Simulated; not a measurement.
# Timings for C4H9NOSi: r²SCAN, CCSD(T) and more

C4H9NOSi (SMILES O=C1CCC[SiH2]N1) has 16 atoms, and is taken here as neutral and with spin multiplicity 1. A run at the CCSD(T)/def2-SVP level (147 basis functions) needed 33 s, on 4 threads of an Arm Neoverse V1. Every run below took under a minute.

Neighbour distances include: Si–N 1.78 Å, Si–C 1.89 Å, C–O 1.23 Å, C–N 1.39 Å. Single points, run with an electronic-structure code. Each one ran with 4 threads of an Arm Neoverse V1.
- MP2 (def2-TZVPP, 354 functions; 11 frozen orbitals): 11 s; energy −576.35708 hartree, correlation energy −1.22311 hartree
- CCSD(T) (def2-SVP, 147 functions; 11 frozen orbitals): 33 s; energy −575.79365 hartree, correlation energy −1.08833 hartree

No ratio is drawn from the two times, since the runs differ in settings.

Another geometry was used too. Neighbour distances include: Si–N 1.74 Å, Si–C 1.90 Å, C–O 1.21 Å, C–N 1.36 Å. Single point, run with an electronic-structure code. Settings: def2-SVP (147 functions); no search from other starts. r²SCAN-D4 took 2.1 s on 4 threads of an Arm Neoverse V1. Result: energy −576.87205 hartree.

The CCSD(T)/def2-SVP run was launched with `dft run input.yaml --threads 4 --pin off --max-ram 7830MiB --events-out events.jsonl --progress --plain --runs-dir runs`.

Times are wall-clock times, each measured once on a host shared with other jobs, which makes it rough. The program was a development build of December 2026, and later builds may differ in speed. Unless noted, its times include a search for a lower state from other starts. Results belong to these settings; their convergence is not shown here.
